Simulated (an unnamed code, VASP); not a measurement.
# NaCu3O4 at 2 levels of theory: results, times and hardware

The system is a crystal of composition NaCu3O4. A relaxation of cell and atoms at the r²SCAN+rVV10 level (8 atoms, 4×8×4 k mesh) finished in 1.9 min in the unnamed code, on 4 threads of an Arm Neoverse V2.

Starting cell: 8 atoms, space group Pm, edges of 5.123, 3.292 and 5.529 Å, angles of 90°, 98.3° and 90°, 11.53 Å³ per atom. Relaxation of cell and atoms, computed with the unnamed code. Settings: plane waves to 500 eV with PAW; a 4×8×4 k mesh; no spin polarisation. r²SCAN+rVV10 took 1.9 min on 4 threads of an Arm Neoverse V2. Result: relaxed volume 11.39 Å³/atom, no gap.

The cell is the same as at the start above. Single point with forces and stress, computed with VASP 6.6.1. Settings: plane waves to 600 eV with PAW (Cu, Na_pv, O); a 4×6×4 k mesh; no spin polarisation. PBEsol result: no gap, pressure 0.6 GPa, largest force 0.055 eV/Å.

The r²SCAN+rVV10 run was launched with `dft run input.yaml --threads 4 --pin off --max-ram 4608MiB --backend cpu --events-out ev --progress --plain --runs-dir out`.

Times are wall-clock times, each measured once on a host shared with other jobs, which makes it rough. The unnamed code was a development build of December 2026, and later builds may differ in speed. The results hold for the settings shown, and need not be converged.
